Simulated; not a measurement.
# Pt3Ga at 2 levels of theory: results, times and hardware

The system is a crystal of composition Pt3Ga. A relaxation of cell and atoms at the r²SCAN level (8 atoms, 4×4×4 k mesh) finished in 37 s, on 1 thread of a virtual AMD Turin (Zen 5). Every run below took under a minute.

Starting cell: 8 atoms, space group Pm-3n, edges of 4.964 Å, angles of 90°, 15.29 Å³ per atom. Relaxations of cell and atoms, computed with an electronic-structure code. Settings: a 4×4×4 k mesh; no spin polarisation.

| Method | Basis | Relaxed volume (Å³/atom) | Gap (eV) | Wall time | Hardware |
| --- | --- | --- | --- | --- | --- |
| PBE | PAW, 420 eV | 16.13 | none | 21 s | 1 thread, Intel Xeon 6975P-C (Granite Rapids) |
| r²SCAN | PAW, 500 eV | 15.71 | none | 37 s | 1 thread, virtual AMD Turin (Zen 5) |

No cost ratio is given, since the runs differ in hardware and settings.

The r²SCAN run was launched with `dft run input.yaml --threads 1 --pin off --max-ram 3072MiB --backend cpu --events-out ev --progress --plain --runs-dir out`.

Times are wall-clock times, each measured once on a shared host, where other jobs can slow it. The program was a development build of December 2026, and later builds may differ in speed. The results hold for the settings shown, and need not be converged.
